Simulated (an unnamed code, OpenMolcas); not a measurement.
# Timings for GeSiH4F: PBE, CCSD(T) and more

GeSiH4F (SMILES F[SiH][GeH3]) has 7 atoms, and is taken here as neutral and with spin multiplicity 4, which need not be its ground state. A run at the CCSD(T)/def2-SVPD level (117 basis functions) finished in 8.5 min in the unnamed code, on 1 thread of an Arm Neoverse N1.

Neighbour distances: Ge–Si 2.39 Å, Si–F 1.61 Å, Ge–H 1.54 Å, Si–H 1.49 Å. Single points, run with the unnamed code. Settings: def2-SVPD (117 functions); unrestricted. Each run used 1 thread of an Arm Neoverse N1.

| Method | Energy (hartree) | Correlation energy (hartree) | Wall time | Notes |
| --- | --- | --- | --- | --- |
| PBE | −2467.54582 | – | 37 s |  |
| revPBE | −2467.85915 | – | 37 s |  |
| r²SCAN | −2468.03548 | – | 80 s |  |
| HF | −2465.42791 | – | 27 s |  |
| B3LYP | −2468.16803 | – | 57 s |  |
| PBE0 | −2467.62261 | – | 57 s |  |
| MP2 | −2465.94263 | −0.51472 | 22 s | 15 frozen orbitals |
| CCSD(T) | −2465.98921 | −0.56130 | 8.5 min | 15 frozen orbitals |

No ratio to PBE is drawn for the higher levels, because of different settings or searches for a lower state. MP2 gives 92 % of the correlation energy of CCSD(T).

The geometry is the same as above. Single points, computed with OpenMolcas 26.06. Settings: def2-SVPD (117 functions); unrestricted. Each one ran with 1 thread of an AMD EPYC 7R43 (Zen 3).

| Method | Energy (hartree) | Dipole (D) |
| --- | --- | --- |
| PBE | −2467.54582 | 1.97 |
| r²SCAN | −2468.03538 | 1.97 |
| HF | −2465.42791 | 2.57 |
| PBE0 | −2467.62261 | 2.15 |

The CCSD(T) run was launched with `dft run input.yaml --threads 1 --pin off --max-ram 3480MiB --events-out events.jsonl --progress --plain --runs-dir runs`.

Times are wall-clock times, each measured once on a shared host, where other jobs can slow it. The times of the unnamed code are those of a development build of December 2026. Unless noted, its times include a search for a lower state from other starts. The results hold for the settings shown, and need not be converged.
